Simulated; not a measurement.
# The cost of calculations on CrO2

The system is a crystal of composition CrO2. A relaxation of cell and atoms at the r²SCAN level (3 atoms, 7×7×7 k mesh) needed 14 s, on 2 threads of an Arm Neoverse V1. Every run below took under a minute.

Starting cell: 3 atoms, space group Fm-3m, edges of 3.370 Å, angles of 60°, 9.02 Å³ per atom. Relaxations of cell and atoms, computed with an electronic-structure code.
- PBE (plane waves to 420 eV with PAW; 14×14×14 mesh; no spin polarisation): 15 s on 1 thread of an AMD EPYC 7B13 (Zen 3); relaxed volume 8.46 Å³/atom, no gap
- r²SCAN (plane waves to 500 eV with PAW; 7×7×7 mesh; spin-polarised): 14 s on 2 threads of an Arm Neoverse V1; relaxed volume 8.50 Å³/atom, gap 0.92 eV, net moment 2.00 μB

No cost ratio is given, since the runs differ in hardware and settings.

The r²SCAN run was launched with `dft run input.yaml --threads 2 --pin off --max-ram 5632MiB --backend cpu --events-out ev --progress --plain --runs-dir out`.

Times are wall-clock times, each measured once on a shared host, where other jobs can slow it. The times of the program are those of a development build of December 2026. With spin, its times can include a search for a lower state. Gaps are read on the k mesh, which can miss the band edges. Some runs may not have reached the lowest state. The results hold for the settings shown, and need not be converged.
